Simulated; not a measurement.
# What PBE and PBE0 cost for In3Sn3

In3Sn3 has 6 atoms, and is taken here with a charge of −1 and with spin multiplicity 3, which need not be its ground state. A run at the PBE0-D4/def2-TZVPD level (336 basis functions) needed 38 s, on 4 threads of an Intel Xeon Platinum 8259CL (Cascade Lake), building on an earlier run.

Neighbour distances: Sn–Sn 2.98 to 3.42 Å, In–Sn 2.88 to 3.39 Å, In–In 3.04 Å. Single points, run with an electronic-structure code. Settings: unrestricted; no search from other starts. Each run used 4 threads of an Intel Xeon Platinum 8259CL (Cascade Lake).

| Method | Basis | Energy (hartree) | Wall time | Notes |
| --- | --- | --- | --- | --- |
| PBE-D4 | def2-TZVPD (336 functions) | −1213.64864 | 14 s | core potential; started from an earlier run |
| r²SCAN-D4 | def2-TZVPD (336 functions) | −1214.07481 | 31 s | core potential; started from an earlier run |
| HF | STO-3G (162 functions) | −34938.48204 | 45 s |  |
| BHLYP-D4 | def2-TZVPD (336 functions) | −1213.16360 | 48 s | core potential; started from an earlier run |
| PBE0-D4 | def2-TZVPD (336 functions) | −1213.64826 | 38 s | core potential; started from an earlier run |

No ratio to PBE-D4/def2-TZVPD is drawn for r²SCAN-D4/def2-TZVPD, BHLYP-D4/def2-TZVPD or PBE0-D4/def2-TZVPD, because of a start from an earlier run. The highest filled level lies above zero in at least one run, where the extra charge is then held only by the finite basis. ⟨S²⟩ of the unrestricted determinant reaches 2.63, against 2.00 for a pure spin state.

The PBE0-D4/def2-TZVPD run was launched with `dft run in.yaml --threads 4 --pin off --events-out ev --progress --plain --max-ram 6963MiB`.

Each time is the wall time of a single run on a shared host, where other jobs can slow it. The program was a development build of December 2026, and later builds may differ in speed. Results belong to these settings; their convergence is not shown here.
